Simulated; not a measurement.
# Timings for CH3FLiN: r²SCAN, CCSD(T) and more

CH3FLiN (SMILES N[CH+][Li-][F]) has 7 atoms, and is taken here as neutral and with spin multiplicity 1. A run at the CCSD(T)/def2-TZVPP level (154 basis functions) finished in 65 s, on 1 thread of an Intel Xeon at 2.5 GHz (Skylake/Cascade Lake). Every run below took under five minutes.

Neighbour distances include: C–N 1.30 Å, Li–F 1.64 Å, Li–C 2.10 Å, N–H 1.02 to 1.08 Å. Single points, computed with an electronic-structure code. Hardware for each run: 1 thread of an Intel Xeon at 2.5 GHz (Skylake/Cascade Lake).
- PBE0 (def2-TZVPD, 158 functions; also forces): 7.5 s; energy −201.90293 hartree, HOMO–LUMO gap 6.08 eV, dipole 3.11 D
- CCSD(T) (def2-TZVPP, 154 functions; 3 frozen orbitals): 65 s; energy −201.77529 hartree, correlation energy −0.72348 hartree

No ratio is drawn from the two times, since the runs differ in settings.

Another geometry was used too. Neighbour distances include: C–N 1.28 Å, Li–F 1.58 Å, Li–C 2.20 Å, N–H 1.02 Å. Single point, run with an electronic-structure code. Settings: def2-SVP (66 functions); no search from other starts. r²SCAN-D4 took 2.8 s on 1 thread of an Intel Xeon at 2.5 GHz (Skylake/Cascade Lake). Result: energy −201.77737 hartree.

The CCSD(T)/def2-TZVPP run was launched with `dft run input.yaml --threads 1 --pin off --max-ram 2610MiB --events-out events.jsonl --progress --plain --runs-dir runs`.

Each time is the wall time of a single run on a host shared with other jobs, which makes it rough. The times of the program are those of a development build of December 2026. Unless noted, its times include a search for a lower state from other starts. The results hold for the settings shown, and need not be converged.
